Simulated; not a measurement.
# What PBE and CCSDT(Q) cost for SiNHCl

SiNHCl has 4 atoms, and is taken here as neutral and with spin multiplicity 2. A run at the CCSDT(Q)/cc-pVDZ level (55 basis functions) finished in 13 s, on one NVIDIA H100 GPU and 2 threads of an AMD EPYC 7R13 (Zen 3). Every run below took under a minute.

Neighbour distances: Si–Cl 2.02 Å, Si–N 1.63 Å, Si–H 1.48 Å. Single points, computed with an electronic-structure code. Settings: cc-pVDZ (55 functions).

| Method | Energy (hartree) | Correlation energy (hartree) | Dipole (D) | Wall time | Hardware | Notes |
| --- | --- | --- | --- | --- | --- | --- |
| LDA | −801.87064 | – | – | 1.2 s | 1 thread, AMD EPYC 7R13 (Zen 3) | unrestricted |
| PBE | −804.57970 | – | – | 2.8 s | 1 thread, AMD EPYC 7R13 (Zen 3) | unrestricted |
| r²SCAN | −804.89676 | – | 2.62 | 3.4 s | 1 thread, AMD EPYC 7R13 (Zen 3) | unrestricted; also forces |
| HF | −803.42312 | – | – | 1.0 s | 1 thread, AMD EPYC 7R13 (Zen 3) | unrestricted |
| B3LYP | −805.01147 | – | – | 1.9 s | 1 thread, AMD EPYC 7R13 (Zen 3) | unrestricted |
| PBE0 | −804.64243 | – | 2.69 | 2.5 s | 1 thread, AMD EPYC 7R13 (Zen 3) | unrestricted; also forces |
| ωB97M-V | −804.92019 | – | 2.76 | 9.5 s | 1 thread, AMD EPYC 7R13 (Zen 3) | unrestricted; also forces |
| B2PLYP | −804.65597 | – | – | 3.2 s | 1 thread, AMD EPYC 7R13 (Zen 3) | 11 frozen orbitals; unrestricted |
| RPA@PBE | −803.98670 | −0.60304 | – | 4.5 s | 1 thread, AMD EPYC 7R13 (Zen 3) | 11 frozen orbitals; unrestricted |
| CCSD(T) | −803.82062 | −0.40792 | – | 13 s | 1 thread, AMD EPYC 7R13 (Zen 3) | 11 frozen orbitals; restricted open-shell; also forces |
| CCSDT(Q) | −803.82364 | −0.40052 | – | 13 s | 1 × NVIDIA H100 + 2 threads, AMD EPYC 7R13 (Zen 3) | 11 frozen orbitals; unrestricted |

No ratio to PBE is drawn for the higher levels, because of different hardware or settings or searches for a lower state. ⟨S²⟩ of the unrestricted determinant reaches 1.10, against 0.75 for a pure spin state. The T1 diagnostic reaches 0.054, so coupled cluster is less dependable here than usual.

The CCSDT(Q) run was launched with `dft run in.yaml --threads 2 --pin off --events-out ev --progress --plain --max-ram 23808MiB --backend cuda --devices 0, --max-vram 18GiB`.

Times are wall-clock times, each measured once on a host shared with other jobs, which makes it rough. Other jobs may have used the GPU too. The program was a development build of December 2026, and later builds may differ in speed. Unless noted, its times include a search for a lower state from other starts. Results belong to these settings; their convergence is not shown here.
